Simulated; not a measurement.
# Timings for AlPH4OCl2: PBE and B3LYP

AlPH4OCl2 has 9 atoms, and is taken here as neutral and with spin multiplicity 1. A geometry optimisation at the B3LYP-D4/6-31G* level (99 basis functions) needed 35 s, on 2 threads of an Arm Neoverse V1.

Neighbour distances at the start: Al–Cl 2.09 to 2.10 Å, Al–O 1.75 Å, P–H 1.42 to 1.43 Å, O–H 0.97 Å. No bond of normal length joins AlHOCl2 and PH3, which come within 2.22 Å. Geometry optimisation, run with an electronic-structure code. Settings: 6-31G* (99 functions). B3LYP-D4 took 35 s on 2 threads of an Arm Neoverse V1. Result: energy −1581.99875 hartree, dipole 1.69 D.

Neighbour distances at the start: Al–Cl 2.09 to 2.11 Å, Al–O 1.75 Å, P–H 1.43 to 1.44 Å, O–H 0.98 Å. No bond of normal length joins AlHOCl2 and PH3, which come within 2.22 Å. Geometry optimisation, computed with an electronic-structure code. Settings: 6-31G* (99 functions). PBE-D4 took 42 s on 2 threads of an Arm Neoverse V1. Result: energy −1581.15879 hartree, dipole 1.81 D.

The B3LYP-D4 run was launched with `dft run input.yaml --threads 2 --pin off --max-ram 3072MiB --backend cpu --events-out ev --progress --plain --runs-dir out`.

Times are wall-clock times, each measured once on a host shared with other jobs, which makes it rough. The times of the program are those of a development build of December 2026. Unless noted, its times include a search for a lower state from other starts. The results hold for the settings shown, and need not be converged.
